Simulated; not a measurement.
# C3H10FGa at 2 levels of theory: results, times and hardware

C3H10FGa has 15 atoms, and is taken here as neutral and with spin multiplicity 1. A geometry optimisation at the PBE0-D4/def2-SVP level (138 basis functions) finished in 59 s, on 4 threads of an Intel Xeon 6975P-C (Granite Rapids).

Neighbour distances at the start include: Ga–C 1.96 to 1.97 Å, C–C 1.53 Å, Ga–H 1.58 Å, F–H 0.93 Å. No bond of normal length joins C3H9Ga and HF, which come within 1.86 Å. Geometry optimisation, run with an electronic-structure code. Settings: def2-SVP (138 functions). PBE0-D4 took 59 s on 4 threads of an Intel Xeon 6975P-C (Granite Rapids). Result: energy −2144.12638 hartree, dipole 0.57 D.

Neighbour distances at the start include: Ga–C 1.98 to 1.99 Å, C–C 1.54 Å, Ga–H 1.59 Å, F–H 0.93 Å. No bond of normal length joins C3H9Ga and HF, which come within 1.89 Å. Geometry optimisation, run with an electronic-structure code. Settings: def2-SVP (138 functions). PBE took 1.7 min on 4 threads of an Arm Neoverse N1. Result: energy −2144.04254 hartree, dipole 1.70 D.

The PBE0-D4 run was launched with `dft run input.yaml --threads 4 --pin off --max-ram 5120MiB --backend cpu --events-out ev --progress --plain --runs-dir out`.

Each time is the wall time of a single run on a host shared with other jobs, which makes it rough. The program was a development build of December 2026, and later builds may differ in speed. Unless noted, its times include a search for a lower state from other starts. Results belong to these settings; their convergence is not shown here.
